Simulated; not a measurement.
# The cost of calculations on Sn2Si

Sn2Si has 3 atoms, and is taken here as neutral and with spin multiplicity 3, which need not be its ground state. A run at the PBE0-D4/def2-TZVPD level (155 basis functions) needed 2.7 s, on 4 threads of an Intel Xeon 6975P-C (Granite Rapids).

Neighbour distances: Sn–Sn 2.97 Å, Sn–Si 2.51 Å. Single points, run with an electronic-structure code. Settings: def2-TZVPD (155 functions); unrestricted; no search from other starts; core potential. Each run used 4 threads of an Intel Xeon 6975P-C (Granite Rapids).

| Method | Energy (hartree) | Wall time | Notes |
| --- | --- | --- | --- |
| PBE-D4 | −717.95578 | 1.2 s | started from an earlier run |
| r²SCAN-D4 | −718.22545 | 2.7 s | started from an earlier run |
| PBE0-D4 | −717.98563 | 2.7 s |  |

No ratio to PBE-D4 is drawn for r²SCAN-D4 or PBE0-D4, because of different settings or a start from an earlier run.

The PBE0-D4 run was launched with `dft run in.yaml --threads 4 --pin off --events-out ev --progress --plain --max-ram 3916MiB`.

Each time is the wall time of a single run on a host shared with other jobs, which makes it rough. The program was a development build of December 2026, and later builds may differ in speed. Results belong to these settings; their convergence is not shown here.
